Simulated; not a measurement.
Rb4H5 at 3 levels of theory: results, times and hardware

Rb4H5 has 9 atoms, and is taken here as neutral and with spin multiplicity 2. A run at the PBE0-D4/def2-TZVPD level (177 basis functions) took 12 s, on 4 threads of an Intel Xeon Platinum 8175M (Skylake), building on an earlier run. Every run below took under a minute.

Neighbour distances: Rb–Rb 4.29 to 4.57 Å, Rb–H 2.69 to 3.02 Å, H–H 0.77 Å. No bond of normal length joins Rb4H3, H and H, which come within 2.25 Å. Single points, computed with an electronic-structure code. Settings: def2-TZVPD (177 functions); unrestricted; no search from other starts; core potential; started from an earlier run. Each one ran with 4 threads of an Intel Xeon Platinum 8175M (Skylake).

Method     Energy (hartree)  Wall time
PBE-D4     −99.29450         10 s
r²SCAN-D4  −99.35740         15 s
PBE0-D4    −99.29667         12 s

No ratio to PBE-D4 is drawn for r²SCAN-D4 or PBE0-D4, because of a start from an earlier run.

The PBE0-D4 run was launched with:
    dft run in.yaml --threads 4 --pin off --events-out ev --progress --plain --max-ram 3916MiB

Each time is the wall time of a single run on a host shared with other jobs, which makes it rough. The program was a development build of December 2026, and later builds may differ in speed. Results belong to these settings; their convergence is not shown here.
